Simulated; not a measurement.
# GeSiPH4F: results and run times by method

GeSiPH4F (SMILES F[SiH2][PH]#[GeH]) has 8 atoms, and is taken here as neutral and with spin multiplicity 3, which need not be its ground state. A run at the PBE0/def2-TZVPD level (216 basis functions) finished in 16 s, on 2 threads of an Intel Xeon Platinum 8259CL (Cascade Lake). Every run below took under a minute.

Neighbour distances include: Ge–P 2.29 Å, Si–P 2.23 Å, Si–F 1.63 Å, Ge–H 1.60 Å. Single point, computed with an electronic-structure code. Settings: def2-TZVPD (216 functions); unrestricted. PBE0 took 16 s on 2 threads of an Intel Xeon Platinum 8259CL (Cascade Lake). Result: energy −2809.53165 hartree.

Another geometry was used too. Neighbour distances include: Ge–P 2.33 Å, Si–P 2.23 Å, Si–F 1.63 Å, Ge–H 1.63 Å. Single point, computed with an electronic-structure code. Settings: def2-SVP (102 functions); unrestricted; no search from other starts. r²SCAN-D4 took 3.3 s on 2 threads of an Intel Xeon Platinum 8259CL (Cascade Lake). Result: energy −2809.43301 hartree.

The PBE0/def2-TZVPD run was launched with `dft run input.yaml --threads 2 --pin off --max-ram 4350MiB --events-out events.jsonl --progress --plain --runs-dir runs`.

Each time is the wall time of a single run on a host shared with other jobs, which makes it rough. The times of the program are those of a development build of December 2026. Unless noted, its times include a search for a lower state from other starts. The results hold for the settings shown, and need not be converged.
